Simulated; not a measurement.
# C4H7ClO2Si: results and run times by method

C4H7ClO2Si (SMILES O[Si]1(O)C=CCC1Cl) has 15 atoms, and is taken here as neutral and with spin multiplicity 1. A run at the CCSD(T)/def2-SVP level (155 basis functions) finished in 48 s, on 4 threads of an Arm Neoverse V1. Every run below took under a minute.

Neighbour distances include: C–Cl 1.84 Å, Si–O 1.67 Å, Si–C 1.86 to 1.93 Å, C–C 1.35 to 1.54 Å. Single points, run with an electronic-structure code. Each run used 4 threads of an Arm Neoverse V1.

| Method | Basis | Energy (hartree) | Correlation energy (hartree) | HOMO–LUMO gap (eV) | Dipole (D) | Wall time | Notes |
| --- | --- | --- | --- | --- | --- | --- | --- |
| PBE0 | def2-SVPD (233 functions) | −1055.82188 | – | 7.10 | 1.71 | 9.3 s | also forces |
| MP2 | def2-TZVPP (368 functions) | −1055.39180 | −1.43672 | – | – | 14 s | 16 frozen orbitals |
| CCSD(T) | def2-SVP (155 functions) | −1054.55311 | −1.23116 | – | – | 48 s | 16 frozen orbitals |

No ratio to PBE0/def2-SVPD is drawn for MP2/def2-TZVPP or CCSD(T)/def2-SVP, since the runs differ in settings.

Another geometry was used too. Neighbour distances include: C–Cl 1.80 Å, Si–O 1.62 to 1.63 Å, Si–C 1.88 to 1.92 Å, C–C 1.33 to 1.53 Å. Single point, computed with an electronic-structure code. Settings: def2-SVP (155 functions); no search from other starts. r²SCAN-D4 took 2.8 s on 4 threads of an Arm Neoverse V1. Result: energy −1056.17897 hartree.

The CCSD(T)/def2-SVP run was launched with `dft run input.yaml --threads 4 --pin off --max-ram 7830MiB --events-out events.jsonl --progress --plain --runs-dir runs`.

Times are wall-clock times, each measured once on a shared host, where other jobs can slow it. The times of the program are those of a development build of December 2026. Unless noted, its times include a search for a lower state from other starts. The results hold for the settings shown, and need not be converged.
